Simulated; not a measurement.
# What PBE and r²SCAN cost for Zn2IF3

The system is a crystal of composition Zn2IF3. A run at the r²SCAN level (6 atoms, 6×6×4 k mesh) took 19 s, on 1 thread of an Intel Xeon 6975P-C (Granite Rapids).

Cell: 6 atoms, space group Cmm2, edges of 4.997, 4.997 and 5.979 Å, angles of 90°, 90° and 95.5°, 24.77 Å³ per atom. Single points with forces and stress, run with an electronic-structure code. Settings: a 6×6×4 k mesh; no spin polarisation. Hardware for each run: 1 thread of an Intel Xeon 6975P-C (Granite Rapids).

| Method | Basis | Gap (eV) | Pressure (GPa) | Largest force (eV/Å) | Wall time | Notes |
| --- | --- | --- | --- | --- | --- | --- |
| PBE | PAW, 420 eV | 2.93 | 0.0 | 0.000 | 96 s | also bands on a path, DOS, Bader charges, populations and fields on a grid |
| r²SCAN | PAW, 500 eV | 3.47 | −2.1 | 0.356 | 19 s |  |

No ratio is drawn from the two times, since the runs differ in settings.

The r²SCAN run was launched with `dft run input.yaml --threads 1 --pin off --max-ram 2560MiB --backend cpu --events-out ev --progress --plain --runs-dir out`.

Times are wall-clock times, each measured once on a host shared with other jobs, which makes it rough. The program was a development build of December 2026, and later builds may differ in speed. Gaps are read on the k mesh, which can miss the band edges. Results belong to these settings; their convergence is not shown here.
